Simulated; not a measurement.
# What PBE and CCSD(T) cost for C4H13NSi

C4H13NSi has 19 atoms, and is taken here as neutral and with spin multiplicity 1. A run at the CCSD(T)/def2-SVP level (153 basis functions) needed 56 s, on 4 threads of an Intel Xeon at 2.5 GHz, building on an earlier run. Every run below took under a minute.

Neighbour distances include: Si–N 1.74 Å, Si–C 1.88 Å, C–N 1.45 to 1.46 Å, C–C 1.53 Å. Single points, computed with an electronic-structure code. Settings: no search from other starts; started from an earlier run. Each one ran with 4 threads of an Intel Xeon at 2.5 GHz.

| Method | Basis | Energy (hartree) | Correlation energy (hartree) | HOMO–LUMO gap (eV) | Dipole (D) | Wall time | Notes |
| --- | --- | --- | --- | --- | --- | --- | --- |
| PBE-D4 | def2-TZVP (270 functions) | −504.16097 | – | 5.11 | – | 11 s |  |
| r²SCAN-D4 | def2-TZVP (270 functions) | −504.44299 | – | 5.85 | 0.85 | 20 s | also forces |
| HF | def2-TZVP (270 functions) | −502.52864 | – | 13.03 | – | 13 s |  |
| LC-ωPBE | def2-TZVP (270 functions) | −504.38538 | – | 11.94 | – | 18 s |  |
| PBE0-D4 | def2-TZVP (270 functions) | −504.22637 | – | 7.20 | – | 14 s |  |
| ωB97X-V | def2-TZVP (270 functions) | −504.49783 | – | 11.42 | – | 35 s |  |
| MP2 | def2-TZVP (270 functions) | −503.54311 | −1.01446 | – | – | 15 s | 10 frozen orbitals |
| RPA@PBE | def2-TZVP (270 functions) | −504.19007 | −1.72694 | – | – | 19 s | 10 frozen orbitals |
| CCSD(T) | def2-SVP (153 functions) | −503.16028 | −0.96586 | – | – | 56 s | 10 frozen orbitals |

No ratio to PBE-D4/def2-TZVP is drawn for the higher levels, because of different settings or a start from an earlier run.

The CCSD(T)/def2-SVP run was launched with `dft run in.yaml --threads 4 --pin off --events-out ev --progress --plain --max-ram 4787MiB`.

Times are wall-clock times, each measured once on a host shared with other jobs, which makes it rough. The program was a development build of December 2026, and later builds may differ in speed. Results belong to these settings; their convergence is not shown here.
